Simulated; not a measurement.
# C4H11GaSi at 3 levels of theory: results, times and hardware

C4H11GaSi (SMILES C=C[CH2][Ga]([CH3])[SiH3]) has 17 atoms, and is taken here as neutral and with spin multiplicity 1. A run at the CCSD(T)/def2-SVP level (161 basis functions) took 2.2 min, on 2 threads of an Intel Xeon at 2.5 GHz (Skylake/Cascade Lake). Every run below took under five minutes.

Neighbour distances include: Ga–Si 2.41 Å, Ga–C 1.97 to 2.00 Å, C–C 1.34 to 1.49 Å, Si–H 1.50 Å. Single points, run with an electronic-structure code. Each one ran with 2 threads of an Intel Xeon at 2.5 GHz (Skylake/Cascade Lake).
- MP2 (def2-TZVPP, 368 functions; 18 frozen orbitals): 49 s; energy −2371.13646 hartree, correlation energy −1.04075 hartree
- CCSD(T) (def2-SVP, 161 functions; 18 frozen orbitals): 2.2 min; energy −2370.54937 hartree, correlation energy −0.97552 hartree

No cost ratio is given, since the runs differ in settings.

Another geometry was used too. Neighbour distances include: Ga–Si 2.43 Å, Ga–C 2.07 to 2.10 Å, C–C 1.33 to 1.48 Å, Si–H 1.47 to 1.48 Å. Single point, computed with an electronic-structure code. Settings: def2-SVP (161 functions); no search from other starts. r²SCAN-D4 took 6.6 s on 2 threads of an Intel Xeon at 2.5 GHz (Skylake/Cascade Lake). Result: energy −2372.76539 hartree, HOMO–LUMO gap 3.17 eV.

The CCSD(T)/def2-SVP run was launched with `dft run input.yaml --threads 2 --pin off --max-ram 5220MiB --events-out events.jsonl --progress --plain --runs-dir runs`.

Times are wall-clock times, each measured once on a host shared with other jobs, which makes it rough. The times of the program are those of a development build of December 2026. Unless noted, its times include a search for a lower state from other starts. The results hold for the settings shown, and need not be converged.
